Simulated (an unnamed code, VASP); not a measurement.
# What r²SCAN cost for ZrNbN3

The system is a crystal of composition ZrNbN3. A relaxation of cell and atoms at the r²SCAN level (5 atoms, 6×6×6 k mesh) finished in 26 s in the unnamed code, on 1 thread of a virtual AMD Turin (Zen 5).

Starting cell: 5 atoms, space group Pm-3m, edges of 3.696 Å, angles of 90°, 10.10 Å³ per atom. Relaxation of cell and atoms, run with the unnamed code. Settings: plane waves to 500 eV with PAW; a 6×6×6 k mesh; no spin polarisation. r²SCAN took 26 s on 1 thread of a virtual AMD Turin (Zen 5). Result: relaxed volume 12.55 Å³/atom, no gap.

Another cell: 5 atoms, space group Pm-3m, edges of 3.955 Å, angles of 90°, 12.37 Å³ per atom. Single point, run with VASP 6.6.1. Settings: plane waves to 600 eV with PAW (N, Nb_sv, Zr_sv); a 6×6×6 k mesh; no spin polarisation; PBEsol. Result: no gap, pressure −0.5 GPa.

The r²SCAN run was launched with `dft run input.yaml --threads 1 --pin off --max-ram 2560MiB --backend cpu --events-out ev --progress --plain --runs-dir out`.

Each time is the wall time of a single run on a host shared with other jobs, which makes it rough. The unnamed code was a development build of December 2026, and later builds may differ in speed. The results hold for the settings shown, and need not be converged.
